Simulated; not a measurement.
# The cost of calculations on Na2Pb4

Na2Pb4 has 6 atoms, and is taken here as neutral and with spin multiplicity 1. A run at the CCSD(T)/def2-SVP level (134 basis functions) needed 62 s, on 4 threads of an Arm Neoverse V2, building on an earlier run.

Neighbour distances: Pb–Pb 3.06 to 3.46 Å, Na–Pb 3.20 to 3.34 Å. Single points, run with an electronic-structure code. Settings: no search from other starts; core potential; started from an earlier run. Hardware for each run: 4 threads of an Arm Neoverse V2.

| Method | Basis | Energy (hartree) | Correlation energy (hartree) | HOMO–LUMO gap (eV) | Dipole (D) | Wall time | Notes |
| --- | --- | --- | --- | --- | --- | --- | --- |
| PBE-D4 | def2-TZVP (264 functions) | −1096.20828 | – | 0.87 | 6.86 | 5.5 s | also forces |
| B97M-V | def2-TZVP (264 functions) | −1096.18205 | – | 0.88 | – | 19 s |  |
| r²SCAN-D4 | def2-TZVP (264 functions) | −1096.59050 | – | 1.03 | – | 11 s |  |
| HSE06-D4 | def2-TZVP (264 functions) | −1096.08859 | – | 1.30 | – | 8.5 s |  |
| PBE0-D4 | def2-TZVP (264 functions) | −1096.09889 | – | 1.98 | – | 12 s |  |
| ωB97M-V | def2-TZVP (264 functions) | −1095.94551 | – | 4.84 | – | 33 s |  |
| MP2 | def2-TZVP (264 functions) | −1093.22450 | −2.03175 | – | – | 14 s | 18 frozen orbitals |
| CCSD(T) | def2-SVP (134 functions) | −1091.55425 | −0.49334 | – | – | 62 s | 18 frozen orbitals |

No ratio to PBE-D4/def2-TZVP is drawn for the higher levels, since the runs differ in settings.

Another geometry was used too. Neighbour distances: Pb–Pb 3.04 to 3.46 Å, Na–Pb 3.19 to 3.42 Å. The geometry need not be a minimum. Single point, run with an electronic-structure code. Settings: def2-SVP (134 functions); no search from other starts; core potential. RPA@HF (18 frozen orbitals) took 3.8 s on 4 threads of an Arm Neoverse V2. Result: energy −1091.50642 hartree, correlation energy −0.44522 hartree.

The CCSD(T)/def2-SVP run was launched with `dft run in.yaml --threads 4 --pin off --events-out ev --progress --plain --max-ram 4787MiB`.

Each time is the wall time of a single run on a shared host, where other jobs can slow it. The program was a development build of December 2026, and later builds may differ in speed. The results hold for the settings shown, and need not be converged.
